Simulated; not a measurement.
# What BLYP and PBE0 cost for AlSi2NH8

AlSi2NH8 has 12 atoms, and is taken here with a charge of −1 and with spin multiplicity 2. A run at the PBE0/def2-TZVPD level (238 basis functions) finished in 12 s, on 2 threads of an Arm Neoverse V1.

Neighbour distances: Si–N 1.76 Å, Al–N 1.81 Å, Si–H 1.49 to 1.50 Å, Al–H 1.58 Å. Single point, computed with an electronic-structure code. Settings: def2-TZVPD (238 functions); unrestricted; no search from other starts. PBE0 took 12 s on 2 threads of an Arm Neoverse V1. Result: energy −880.64110 hartree.

Another geometry was used too. Neighbour distances: Si–N 1.74 Å, Al–N 1.80 Å, Si–H 1.49 Å, Al–H 1.58 Å. Single point, run with an electronic-structure code. Settings: def2-TZVP (190 functions); unrestricted. BLYP-D3(BJ) took 4.2 s on 4 threads of an Intel Xeon 6975P-C (Granite Rapids). Result: energy −881.05207 hartree.

The PBE0/def2-TZVPD run was launched with `dft run input.yaml --threads 2 --pin off --max-ram 5220MiB --events-out events.jsonl --progress --plain --runs-dir runs`.

Each time is the wall time of a single run on a shared host, where other jobs can slow it. The program was a development build of December 2026, and later builds may differ in speed. Unless noted, its times include a search for a lower state from other starts. Results belong to these settings; their convergence is not shown here.
